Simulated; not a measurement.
# GeSiHClF: results and run times by method

GeSiHClF has 5 atoms, and is taken here with a charge of +1 and with spin multiplicity 1. A run at the CCSD(T)/def2-TZVP level (159 basis functions) needed 31 s, on 2 threads of an Intel Xeon Platinum 8259CL (Cascade Lake). Every run below took under a minute.

Neighbour distances: Ge–Cl 2.43 Å, Si–Cl 2.13 Å, Si–F 1.64 Å, Ge–H 1.63 Å. Single points, run with an electronic-structure code. Each one ran with 2 threads of an Intel Xeon Platinum 8259CL (Cascade Lake).
- r²SCAN-D4 (def2-SVP, 87 functions; no search from other starts): 1.5 s; energy −2926.21377 hartree, HOMO–LUMO gap 3.20 eV
- HF (STO-3G, 42 functions): 0.42 s; energy −2890.40225 hartree

No cost ratio is given, since the runs differ in settings.

Another geometry was used too. Neighbour distances: Ge–Cl 2.69 Å, Si–Cl 2.19 Å, Si–F 1.70 Å, Ge–H 1.60 Å. Single point, computed with an electronic-structure code. Settings: def2-TZVP (159 functions). CCSD(T) (20 frozen orbitals) took 31 s on 2 threads of an Intel Xeon Platinum 8259CL (Cascade Lake). Result: energy −2924.48411 hartree, correlation energy −0.80299 hartree.

The CCSD(T)/def2-TZVP run was launched with `dft run input.yaml --threads 2 --pin off --max-ram 4350MiB --events-out events.jsonl --progress --plain --runs-dir runs`.

Times are wall-clock times, each measured once on a host shared with other jobs, which makes it rough. The program was a development build of December 2026, and later builds may differ in speed. Unless noted, its times include a search for a lower state from other starts. The results hold for the settings shown, and need not be converged.
